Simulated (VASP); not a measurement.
# Timings for SrGaC: PBE and r²SCAN

The system is a crystal of composition SrGaC. A run at the r²SCAN level (3 atoms, 12×12×10 k mesh) finished in 5.8 min in VASP, with 1 MPI rank on an Intel Xeon Platinum 8559C (Emerald Rapids).

Starting cell: 3 atoms, space group P-6m2, edges of 3.907, 3.907 and 4.699 Å, angles of 90°, 90° and 120°, 20.71 Å³ per atom. Relaxation of cell and atoms, computed with VASP 6.6.1. Settings: plane waves to 600 eV with PAW (C, Ga_d, Sr_sv); a 6×6×4 k mesh; no spin polarisation. PBE took 2.3 min with 1 MPI rank on an AMD EPYC 7R13 (Zen 3). Result: relaxed volume 17.71 Å³/atom, no gap.

A busy host probably lengthened the run of PBE.

Another cell: 3 atoms, space group P-6m2, edges of 3.591, 3.591 and 4.672 Å, angles of 90°, 90° and 120°, 17.39 Å³ per atom. Single point with forces and stress, run with VASP 6.6.1. Settings: plane waves to 660 eV with PAW (C, Ga_d, Sr_sv); a 12×12×10 k mesh; no spin polarisation. r²SCAN took 5.8 min with 1 MPI rank on an Intel Xeon Platinum 8559C (Emerald Rapids). Result: no gap, pressure 0.2 GPa.

The time of r²SCAN includes a first step with PBE, which took 2.0 min.

Each step of the r²SCAN run was launched with `mpirun -np 1 vasp_std > vasp.out`.

Each time is the wall time of a single run on a shared host, where other jobs can slow it. The results hold for the settings shown, and need not be converged.
